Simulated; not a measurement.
# The cost of calculations on CHCuFSi

CHCuFSi (SMILES FC=[Si+][Cu]) has 5 atoms, and is taken here with a charge of +1 and with spin multiplicity 1. A run at the r²SCAN-D4/def2-SVP level (82 basis functions) took 2.3 s, on 1 thread of an Arm Neoverse V2. Every run below took under ten seconds.

Neighbour distances: Cu–Si 2.26 Å, Si–C 1.78 Å, C–F 1.35 Å, C–H 1.09 Å. Single points, computed with an electronic-structure code. Hardware for each run: 1 thread of an Arm Neoverse V2.
- r²SCAN-D4 (def2-SVP, 82 functions; no search from other starts): 2.3 s; energy −2067.64788 hartree
- HF (STO-3G, 38 functions): 2.6 s; energy −2041.61773 hartree

No ratio is drawn from the two times, since the runs differ in settings.

The r²SCAN-D4/def2-SVP run was launched with `dft run input.yaml --threads 1 --pin off --max-ram 2610MiB --events-out events.jsonl --progress --plain --runs-dir runs`.

Each time is the wall time of a single run on a host shared with other jobs, which makes it rough. The program was a development build of December 2026, and later builds may differ in speed. Unless noted, its times include a search for a lower state from other starts. Results belong to these settings; their convergence is not shown here.
